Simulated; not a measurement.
# The cost of calculations on CH3F4NW

CH3F4NW has 10 atoms, and is taken here as neutral and with spin multiplicity 3, which need not be its ground state. A run at the CCSD(T)/def2-SVP level (131 basis functions) took 2.4 min, on 2 threads of an Intel Xeon 6975P-C (Granite Rapids). Every run below took under five minutes.

Neighbour distances: W–F 1.88 Å, W–N 1.71 Å, C–N 1.42 Å, C–H 1.10 Å. Single points, run with an electronic-structure code. Settings: def2-TZVP (244 functions); unrestricted; no search from other starts; core potential. Each one ran with 4 threads of an Arm Neoverse V2.

| Method | Energy (hartree) | Wall time | Notes |
| --- | --- | --- | --- |
| PBE-D4 | −561.02757 | 7.0 s | started from an earlier run |
| r²SCAN-D4 | −561.29542 | 25 s | started from an earlier run |
| PBE0-D4 | −560.95783 | 20 s |  |

No ratio to PBE-D4 is drawn for r²SCAN-D4 or PBE0-D4, because of different settings or a start from an earlier run.

Another geometry was used too. Neighbour distances: W–F 1.86 to 1.90 Å, W–N 1.87 Å, C–N 1.39 Å, C–H 1.10 to 1.11 Å. Single points, run with an electronic-structure code. Settings: unrestricted; core potential. Hardware for each run: 2 threads of an Intel Xeon 6975P-C (Granite Rapids).

| Method | Basis | Energy (hartree) | Correlation energy (hartree) | Wall time | Notes |
| --- | --- | --- | --- | --- | --- |
| MP2 | def2-TZVPP (284 functions) | −560.36481 | −1.79416 | 75 s | 6 frozen orbitals |
| CCSD(T) | def2-SVP (131 functions) | −559.31284 | −1.39260 | 2.4 min | 6 frozen orbitals |

No cost ratio is given, since the runs differ in settings.

The CCSD(T)/def2-SVP run was launched with `dft run input.yaml --threads 2 --pin off --max-ram 6090MiB --events-out events.jsonl --progress --plain --runs-dir runs`.

Times are wall-clock times, each measured once on a host shared with other jobs, which makes it rough. The times of the program are those of a development build of December 2026. Unless noted, its times include a search for a lower state from other starts. Results belong to these settings; their convergence is not shown here.
